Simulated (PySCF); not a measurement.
# The cost of calculations on C2H2NaO

C2H2NaO has 6 atoms, and is taken here with a charge of +1 and with spin multiplicity 1. A run at the HSE06/def2-TZVP level (137 basis functions) finished in 4.8 s in PySCF, on 1 thread of an Arm Neoverse V2.

Neighbour distances include: Na–O 2.34 Å, Na–C 2.62 Å, C–O 1.31 Å, C–C 1.21 Å. Single points, computed with PySCF 2.14.0 (with in-house routines). Settings: def2-TZVP (137 functions); density fitting. Hardware for each run: 1 thread of an Arm Neoverse V2.

| Method | Energy (hartree) | HOMO–LUMO gap (eV) | Wall time |
| --- | --- | --- | --- |
| BP86-D3(BJ) | −314.72484 | 4.78 | 4.3 s |
| OPBE | −314.59698 | 4.34 | 4.2 s |
| r²SCAN-D3(BJ) | −314.60297 | 5.56 | 7.3 s |
| HSE06 | −314.46441 | 5.73 | 4.8 s |
| PBE0-D3(BJ) | −314.44026 | 6.45 | 2.1 s |

On like hardware and at like settings, HSE06 took about 1.1 times as long as BP86-D3(BJ). No ratio to BP86-D3(BJ) is drawn for r²SCAN-D3(BJ) or PBE0-D3(BJ), because of different settings or a very short run.

Each time is the wall time of a single run on a shared host, where other jobs can slow it. The results hold for the settings shown, and need not be converged.
